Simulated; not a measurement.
# AlSiNHO: results and run times by method

AlSiNHO (SMILES O=[Si]=[N][AlH]) has 5 atoms, and is taken here as neutral and with spin multiplicity 2. A run at the r²SCAN-D4/def2-SVP level (69 basis functions) took 5.4 s, on 1 thread of an Intel Xeon at 2.5 GHz (Skylake/Cascade Lake).

Neighbour distances: Si–O 1.50 Å, Si–N 1.61 Å, Al–N 1.81 Å, Al–H 1.60 Å. Single points, computed with an electronic-structure code. Settings: unrestricted. Hardware for each run: 1 thread of an Intel Xeon at 2.5 GHz (Skylake/Cascade Lake).
- r²SCAN-D4 (def2-SVP, 69 functions; no search from other starts): 5.4 s; energy −662.07439 hartree
- HF (STO-3G, 29 functions): 2.8 s; energy −652.57880 hartree

No cost ratio is given, since the runs differ in settings.

The r²SCAN-D4/def2-SVP run was launched with `dft run input.yaml --threads 1 --pin off --max-ram 2610MiB --events-out events.jsonl --progress --plain --runs-dir runs`.

Times are wall-clock times, each measured once on a shared host, where other jobs can slow it. The program was a development build of December 2026, and later builds may differ in speed. Unless noted, its times include a search for a lower state from other starts. The results hold for the settings shown, and need not be converged.
